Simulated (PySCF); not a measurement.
# What WP04 and PBE0 cost for C6H12Ge

C6H12Ge (SMILES CC(C)CC#[C][GeH3]) has 19 atoms, and is taken here as neutral and with spin multiplicity 1. An NMR calculation at the PBE0/pcSseg-1 level (203 basis functions) needed 38 s in PySCF, on 1 thread of an Arm Neoverse V2. Every run below took under a minute.

Neighbour distances: Ge–C 1.89 Å, C–C 1.22 to 1.54 Å, Ge–H 1.54 Å, C–H 1.10 Å. NMR calculations, run with PySCF 2.14.0 (with in-house routines). Settings: pcSseg-1 (203 functions); density fitting. Hardware for each run: 1 thread of an Arm Neoverse V2.
- PBE0 (also field gradients): 38 s; mean C shielding 134.6 ppm, mean H shielding 29.18 ppm, HOMO–LUMO gap 7.86 eV
- WP04: 38 s; mean C shielding 123.4 ppm, mean H shielding 29.63 ppm, HOMO–LUMO gap 7.00 eV

No cost ratio is given, since the runs differ in settings.

Each time is the wall time of a single run on a shared host, where other jobs can slow it. The results hold for the settings shown, and need not be converged.
